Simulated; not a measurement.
# C2H2Al2F at 2 levels of theory: results, times and hardware

C2H2Al2F (SMILES C#[C][Al][AlH][F]) has 7 atoms, and is taken here as neutral and with spin multiplicity 2. A run at the r²SCAN-D4/def2-SVP level (88 basis functions) needed 6.0 s, on 2 threads of an Intel Xeon at 2.7 GHz. Every run below took under ten seconds.

Neighbour distances include: Al–Al 2.59 Å, Al–F 1.68 Å, Al–C 1.99 Å, C–C 1.22 Å. Single points, run with an electronic-structure code. Settings: unrestricted. Hardware for each run: 2 threads of an Intel Xeon at 2.7 GHz.
- r²SCAN-D4 (def2-SVP, 88 functions; no search from other starts): 6.0 s; energy −661.60462 hartree
- HF (STO-3G, 35 functions): 1.6 s; energy −651.85589 hartree

No ratio is drawn from the two times, since the runs differ in settings. ⟨S²⟩ of the unrestricted determinant reaches 1.09, against 0.75 for a pure spin state.

The r²SCAN-D4/def2-SVP run was launched with `dft run input.yaml --threads 2 --pin off --max-ram 4350MiB --events-out events.jsonl --progress --plain --runs-dir runs`.

Times are wall-clock times, each measured once on a shared host, where other jobs can slow it. The times of the program are those of a development build of December 2026. Unless noted, its times include a search for a lower state from other starts. Results belong to these settings; their convergence is not shown here.
